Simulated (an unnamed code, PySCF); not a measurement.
# Timings for BH2SCl3: PBE0

BH2SCl3 (SMILES ClB(Cl)Cl.S) has 7 atoms, and is taken here as neutral and with spin multiplicity 1. An NMR calculation at the PBE0/pcSseg-2 level (236 basis functions) took 25 s in PySCF, on 1 thread of an Intel Xeon 6975P-C (Granite Rapids).

Neighbour distances: B–Cl 1.75 Å, S–H 1.35 Å. No bond of normal length joins BCl3 and H2S, which come within 3.14 Å. NMR calculation with field gradients, run with PySCF 2.14.0 (with in-house routines). Settings: pcSseg-2 (236 functions); density fitting. PBE0 took 25 s on 1 thread of an Intel Xeon 6975P-C (Granite Rapids). Result: mean H shielding 29.91 ppm, HOMO–LUMO gap 6.32 eV.

Neighbour distances at the start: B–Cl 1.75 to 1.83 Å, S–H 1.36 to 1.38 Å. No bond of normal length joins BCl3 and H2S, which come within 2.57 Å. Geometry optimisation, computed with the unnamed code. Settings: def2-SVP (96 functions); PBE-D4. Result: energy −1803.61745 hartree, dipole 1.09 D.

Times are wall-clock times, each measured once on a host shared with other jobs, which makes it rough. The unnamed code was a development build of December 2026. Results belong to these settings; their convergence is not shown here.
